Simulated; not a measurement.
The cost of calculations on C5H5Cl2F

C5H5Cl2F (SMILES C=CC1C(Cl)C1(F)Cl) has 13 atoms, and is taken here as neutral and with spin multiplicity 1. A run at the r²SCAN-D4/def2-SVP level (145 basis functions) needed 2.3 s, on 4 threads of an Arm Neoverse V1. Every run below took under ten seconds.

Neighbour distances: C–Cl 1.75 Å, C–F 1.35 Å, C–C 1.32 to 1.52 Å, C–H 1.08 Å. Single points, computed with an electronic-structure code. Each one ran with 4 threads of an Arm Neoverse V1.

Method     Basis                     Energy (hartree)  Wall time  Notes
r²SCAN-D4  def2-SVP (145 functions)  −1212.99415       2.3 s      no search from other starts
HF         STO-3G (53 functions)     −1197.04936       0.22 s

No ratio is drawn from the two times, since the runs differ in settings.

The r²SCAN-D4/def2-SVP run was launched with:
    dft run input.yaml --threads 4 --pin off --max-ram 7830MiB --events-out events.jsonl --progress --plain --runs-dir runs

Each time is the wall time of a single run on a shared host, where other jobs can slow it. The times of the program are those of a development build of December 2026. Unless noted, its times include a search for a lower state from other starts. The results hold for the settings shown, and need not be converged.
